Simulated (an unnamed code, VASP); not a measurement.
# What PBE and HSE06 cost for PbSe2

The system is a slab of composition PbSe2. A run at the HSE06 level (3 atoms, 6×6×1 k mesh) took 47 s in the unnamed code, on one NVIDIA H100 GPU and 2 threads of an AMD EPYC 7R13 (Zen 3).

Cell: 3 atoms, edges of 3.972, 3.972 and 30.320 Å, angles of 90°, 90° and 120°. Single points with forces and stress, computed with the unnamed code. Settings: no spin polarisation.

| Method | Basis | k mesh | Gap (eV) | Largest force (eV/Å) | Wall time | Hardware | Notes |
| --- | --- | --- | --- | --- | --- | --- | --- |
| PBE | PAW, 420 eV | 6×6×1 | 0.20 | 0.262 | 1.8 s | 4 threads, Arm Neoverse V1 |  |
| r²SCAN | PAW, 500 eV | 12×12×1 | 0.33 | 0.008 | 16 s | 2 threads, AMD EPYC 7R13 (Zen 3) | also bands on a path |
| HF | PAW, 420 eV | 6×6×1 | 5.29 | 0.741 | 85 s | 1 × NVIDIA H100 + 2 threads, AMD EPYC 7R13 (Zen 3) | also bands on a path and fields on a grid |
| HSE06 | PAW, 420 eV | 6×6×1 | 0.65 | 0.225 | 47 s | 1 × NVIDIA H100 + 2 threads, AMD EPYC 7R13 (Zen 3) | also bands on a path |
| PBE0 | PAW, 420 eV | 6×6×1 | 1.30 | 0.257 | 54 s | 1 × NVIDIA H100 + 2 threads, AMD EPYC 7R13 (Zen 3) | also bands on a path |

No ratio to PBE is drawn for r²SCAN, HSE06 or PBE0, since the runs differ in hardware and settings. From PBE to HSE06 the gap goes from 0.20 to 0.65 eV.

Another structure of this composition, at the start: 3 atoms, edges of 4.009, 4.009 and 30.320 Å, angles of 90°, 90° and 120°. Relaxations of the atoms and part of the cell, run with the unnamed code. Settings: a 6×6×1 k mesh; no spin polarisation. Each one ran with one NVIDIA H100 GPU and 2 threads of an AMD EPYC 7R13 (Zen 3).

| Method | Basis | Gap (eV) | Wall time |
| --- | --- | --- | --- |
| PBEsol | PAW, 420 eV | 0.11 | 8.0 s |
| r²SCAN | PAW, 500 eV | 0.35 | 14 s |

No cost ratio is given, since the runs differ in settings.

Cell: 3 atoms, edges of 3.972, 3.972 and 30.320 Å, angles of 90°, 90° and 120°. Single points with forces and stress, run with VASP 6.6.1. Settings: a 6×6×1 k mesh; no spin polarisation. Hardware for each run: 1 MPI rank on an Intel Xeon.

| Method | Basis | Gap (eV) | Largest force (eV/Å) | Notes |
| --- | --- | --- | --- | --- |
| PBE | PAW (Pb_d, Se), 400 eV | 0.19 | 0.273 |  |
| r²SCAN | PAW (Pb_d, Se), 440 eV | 0.34 | 0.014 | also fields on a grid |
| HSE06 | PAW (Pb_d, Se), 400 eV | 0.66 | 0.237 |  |

From PBE to HSE06 the gap goes from 0.19 to 0.66 eV.

The starting cell is the same as just above. Relaxation of the atoms and part of the cell, computed with the unnamed code. Settings: plane waves to 420 eV with PAW; a 6×6×1 k mesh; no spin polarisation. HSE06 took 2.2 min on one NVIDIA H100 GPU and 2 threads of an AMD EPYC 7R13 (Zen 3). Result: gap 0.71 eV.

Each step of the HSE06 (VASP) run was launched with `mpirun -np 1 vasp_std > vasp.out`.

Times are wall-clock times, each measured once on a shared host, where other jobs can slow it. Other jobs may have used the GPU too. The times of the unnamed code are those of a development build of December 2026. Gaps lie between the cell's highest filled and lowest empty level on the k mesh. The results hold for the settings shown, and need not be converged.
